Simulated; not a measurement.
Timings for C4N2: PBE, CCSD(T) and more

C4N2 has 6 atoms, and is taken here with a charge of +1 and with spin multiplicity 2. A run at the CCSD(T)/def2-TZVPP level (186 basis functions) took 4.3 min, on 4 threads of an Arm Neoverse V1. Every run below took under ten minutes.

Neighbour distances: C–N 1.16 Å, C–C 1.21 to 1.36 Å. Single points, computed with an electronic-structure code. Settings: unrestricted. Hardware for each run: 4 threads of an Arm Neoverse V1.

Method     Basis                       Energy (hartree)  Correlation energy (hartree)  Wall time  Notes
PBE-D4     def2-TZVPP (186 functions)  −261.19281        –                             20 s
r²SCAN-D4  def2-TZVPP (186 functions)  −261.34442        –                             2.3 min
B3LYP-D4   def2-TZVPP (186 functions)  −261.49781        –                             20 s
PBE0-D4    def2-TZVPP (186 functions)  −261.17189        –                             21 s
ωB97M-V    def2-TZVPP (186 functions)  −261.40920        –                             69 s
B2PLYP     def2-TZVPP (186 functions)  −261.28445        –                             77 s       6 frozen orbitals
MP2        def2-QZVPP (342 functions)  −260.89410        −0.90804                      5.4 min    6 frozen orbitals
CCSD(T)    def2-TZVPP (186 functions)  −260.93133        −0.95511                      4.3 min    6 frozen orbitals

No ratio to PBE-D4/def2-TZVPP is drawn for the higher levels, because of different settings or searches for a lower state. ⟨S²⟩ of the unrestricted determinant reaches 1.32, against 0.75 for a pure spin state. The T1 diagnostic reaches 0.053, so coupled cluster is less dependable here than usual.

The CCSD(T)/def2-TZVPP run was launched with:
    dft run in.yaml --threads 4 --pin off --events-out ev --progress --plain --max-ram 10444MiB

Each time is the wall time of a single run on a shared host, where other jobs can slow it. The program was a development build of December 2026, and later builds may differ in speed. Unless noted, its times include a search for a lower state from other starts. Results belong to these settings; their convergence is not shown here.
